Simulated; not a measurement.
What PBE and MP2 cost for C6H15N

C6H15N (SMILES CCN(CC)CC) has 22 atoms, and is taken here as neutral and with spin multiplicity 1. A run at the MP2/cc-pVTZ level (413 basis functions) finished in 13 s, on 4 threads of an Arm Neoverse V2.

Neighbour distances: C–N 1.46 Å, C–C 1.52 Å, C–H 1.09 to 1.10 Å. Single points, computed with an electronic-structure code. Hardware for each run: 4 threads of an Arm Neoverse V2.

Method   Basis                       Energy (hartree)  Dipole (D)  Wall time  Notes
LDA      def2-TZVPD (394 functions)  −289.80086        0.45        4.4 s      also forces
PBE      def2-TZVPD (394 functions)  −292.10348        0.44        7.0 s      also forces
r²SCAN   def2-TZVPD (394 functions)  −292.33012        0.47        11 s       also forces
HF       def2-TZVPD (394 functions)  −290.47947        0.66        5.7 s      also forces
B3LYP    def2-TZVPD (394 functions)  −292.53033        0.52        12 s       also forces
PBE0     def2-TZVPD (394 functions)  −292.15563        0.53        11 s       also forces
ωB97M-V  def2-TZVPD (394 functions)  −292.34757        0.56        32 s       also forces
B2PLYP   def2-TZVPP (420 functions)  −292.24151        –           16 s
MP2      cc-pVTZ (413 functions)     −291.75596        –           13 s
CCSD(T)  cc-pVDZ (166 functions)     −291.56773        –           76 s

At the same numerical settings on the same kind of machine, r²SCAN/def2-TZVPD took about 1.6 times as long as PBE/def2-TZVPD, and ωB97M-V/def2-TZVPD about 4.5 times. No ratio to PBE/def2-TZVPD is drawn for B2PLYP/def2-TZVPP, MP2/cc-pVTZ or CCSD(T)/cc-pVDZ, since the runs differ in settings.

The MP2/cc-pVTZ run was launched with:
    dft run input.yaml --threads 4 --pin off --max-ram 11264MiB --backend cpu --events-out ev --progress --plain --runs-dir out

Times are wall-clock times, each measured once on a host shared with other jobs, which makes it rough. The program was a development build of December 2026, and later builds may differ in speed. Unless noted, its times include a search for a lower state from other starts. The results hold for the settings shown, and need not be converged.
